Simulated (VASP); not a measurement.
# The cost of calculations on SbO

The system is a crystal of composition SbO. A run at the r²SCAN level (2 atoms, 11×11×11 k mesh) took 72 s in VASP, with 1 MPI rank on an Intel Xeon Platinum 8488C (Sapphire Rapids).

Starting cell: 2 atoms, space group Fm-3m, edges of 3.619 Å, angles of 60°, 16.76 Å³ per atom. Relaxation of cell and atoms, computed with VASP 6.6.1. Settings: plane waves to 600 eV with PAW (O, Sb); a 14×14×14 k mesh; no spin polarisation. PBE took 67 s with 1 MPI rank on an AMD EPYC 7R13 (Zen 3). Result: relaxed volume 16.68 Å³/atom, no gap.

A busy host probably lengthened the run of PBE.

Another cell: 2 atoms, space group Fm-3m, edges of 3.454 Å, angles of 60°, 14.56 Å³ per atom. Single point with fields on a grid, computed with VASP 6.6.1. Settings: plane waves to 660 eV with PAW (O, Sb); an 11×11×11 k mesh; no spin polarisation. r²SCAN took 72 s with 1 MPI rank on an Intel Xeon Platinum 8488C (Sapphire Rapids). Result: no gap, pressure 18.6 GPa.

The time of r²SCAN includes a first step with PBE, which took 19 s. A busy host probably lengthened the run of r²SCAN.

Each step of the r²SCAN run was launched with `mpirun -np 1 vasp_std > vasp.out`.

Times are wall-clock times, each measured once on a host shared with other jobs, which makes it rough. The results hold for the settings shown, and need not be converged.
